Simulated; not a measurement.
# C3H12AsGa: results and run times by method

C3H12AsGa has 17 atoms, and is taken here as neutral and with spin multiplicity 3, which need not be its ground state. A run at the PBE0-D4/def2-TZVP level (261 basis functions) took 60 s, on 2 threads of an AMD EPYC 7R13 (Zen 3). Every run below took under five minutes.

Neighbour distances: Ga–As 2.53 Å, C–As 1.95 Å, Ga–H 1.58 Å, C–H 1.10 Å. Single points, computed with an electronic-structure code. Settings: def2-TZVP (261 functions); unrestricted; no search from other starts. Hardware for each run: 2 threads of an AMD EPYC 7R13 (Zen 3).

| Method | Energy (hartree) | Wall time | Notes |
| --- | --- | --- | --- |
| PBE-D4 | −4281.28738 | 29 s | started from an earlier run |
| r²SCAN-D4 | −4281.99104 | 51 s | started from an earlier run |
| PBE0-D4 | −4281.41373 | 60 s |  |

No ratio to PBE-D4 is drawn for r²SCAN-D4 or PBE0-D4, because of different settings or a start from an earlier run.

The PBE0-D4 run was launched with `dft run in.yaml --threads 2 --pin off --events-out ev --progress --plain --max-ram 32768MiB --backend cpu`.

Each time is the wall time of a single run on a host shared with other jobs, which makes it rough. The times of the program are those of a development build of December 2026. The results hold for the settings shown, and need not be converged.
